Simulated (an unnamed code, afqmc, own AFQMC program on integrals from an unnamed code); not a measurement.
HfHO: results and run times by method

HfHO has 3 atoms, and is taken here as neutral and with spin multiplicity 2. A run at the CCSDT(Q)/def2-SVP level (51 basis functions) needed 2.3 min in the unnamed code, on 1 thread of an AMD EPYC.

Neighbour distances: Hf–O 1.87 Å, O–H 0.95 Å. Single points, run with the unnamed code. Settings: def2-SVP (51 functions); unrestricted; core potential.

Method    Energy (hartree)  Correlation energy (hartree)  Wall time  Hardware                                           Notes
PBE       −123.66496        –                             12 s       1 thread, AMD EPYC
revPBE    −123.75201        –                             13 s       1 thread, AMD EPYC
r²SCAN    −123.70140        –                             22 s       1 thread, AMD EPYC 7R13 (Zen 3)
HF        −122.83012        –                             3.4 s      1 thread, AMD EPYC
B3LYP     −123.74707        –                             3.2 s      1 thread, AMD EPYC
PBE0      −123.62834        –                             1.7 s      1 thread, AMD EPYC 7R13 (Zen 3)
ωB97M-V   −123.62268        –                             16 s       1 thread, AMD EPYC 7R13 (Zen 3)
B2PLYP    −123.48787        –                             7.0 s      1 thread, AMD EPYC                                 5 frozen orbitals
MP2       −123.19557        −0.36545                      6.0 s      1 thread, AMD EPYC                                 no frozen orbitals; also forces
RPA@PBE   −123.21012        −0.41118                      18 s       1 thread, AMD EPYC                                 5 frozen orbitals
BCCD      −123.08811        −0.25799                      24 s       1 thread, AMD EPYC                                 5 frozen orbitals
CCSD(T)   −123.09715        −0.26704                      30 s       1 thread, AMD EPYC                                 5 frozen orbitals; also forces
CCSDT(Q)  −123.09877        −0.26865                      2.3 min    1 thread, AMD EPYC                                 5 frozen orbitals
CCSDT(Q)  −123.09877        −0.26865                      6.5 s      1 × NVIDIA H100 + 1 thread, AMD EPYC 7R13 (Zen 3)  5 frozen orbitals

No ratio to PBE is drawn for the higher levels, because of different hardware or settings or searches for a lower state. ⟨S²⟩ of the unrestricted determinant reaches 0.95, against 0.75 for a pure spin state. CCSDT(Q) (GPU) lies 1.62 millihartree below CCSD(T). The T1 diagnostic reaches 0.051, so coupled cluster is less dependable here than usual.

The geometry is the same as above. Single point, run with afqmc (an in-house AFQMC program). Settings: def2-SVP (51 functions); unrestricted; 11 correlated electrons; integrals made beforehand. AFQMC/HF (phaseless, with the HF trial state; statistical error 0.92 millihartree) result: energy −123.09957 hartree.

The CCSDT(Q) (CPU) run was launched with:
    dft run in.yaml --threads 1 --pin off --events-out ev --progress --plain --max-ram 2393MiB

Each time is the wall time of a single run on a shared host, where other jobs can slow it. Other jobs may have used the GPU too. The times of the unnamed code are those of a development build of December 2026. Unless noted, its times include a search for a lower state from other starts. The results hold for the settings shown, and need not be converged.
